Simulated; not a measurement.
# HfB23O36: results and run times by method

The system is a supercell of composition HfB23O36 with a charge of +1 per cell. A run at the HSE06 level (60 atoms, 1×1×1 shifted k mesh) needed 83 s, on 8 threads of an Arm Neoverse V2, building on an earlier run. Every run below took under five minutes.

Cell: 60 atoms, edges of 11.257, 11.257 and 9.429 Å, angles of 131.3°, 131.3° and 84°, 9.13 Å³ per atom. Single points with forces, run with an electronic-structure code. Settings: no spin polarisation. Each one ran with 8 threads of an Arm Neoverse V2.

| Method | Basis | k mesh | Gap (eV) | Largest force (eV/Å) | Wall time | Notes |
| --- | --- | --- | --- | --- | --- | --- |
| PBEsol | PAW (an earlier set), 420 eV | 2×2×2 shifted | 5.10 | 0.091 | 22 s | started from an earlier run; also populations and analysis of states |
| r²SCAN | PAW (an earlier set), 500 eV | 1×1×1 shifted | 5.84 | 0.294 | 14 s |  |
| HSE06 | PAW (an earlier set), 420 eV | 1×1×1 shifted | 7.13 | 0.459 | 83 s | started from an earlier run; also populations and analysis of states |

No ratio to PBEsol is drawn for r²SCAN or HSE06, since the runs differ in settings.

The HSE06 run was launched with `dft run input.yaml --threads 8 --pin off --max-ram 19783MiB --backend cpu --events-out ev --progress --plain --runs-dir out`.

Each time is the wall time of a single run on a shared host, where other jobs can slow it. The times of the program are those of a development build of December 2026. Gaps lie between the cell's highest filled and lowest empty level on the k mesh. The 1×1×1 and 2×2×2 meshes are coarse, and a denser one would cost more. Results belong to these settings; their convergence is not shown here.
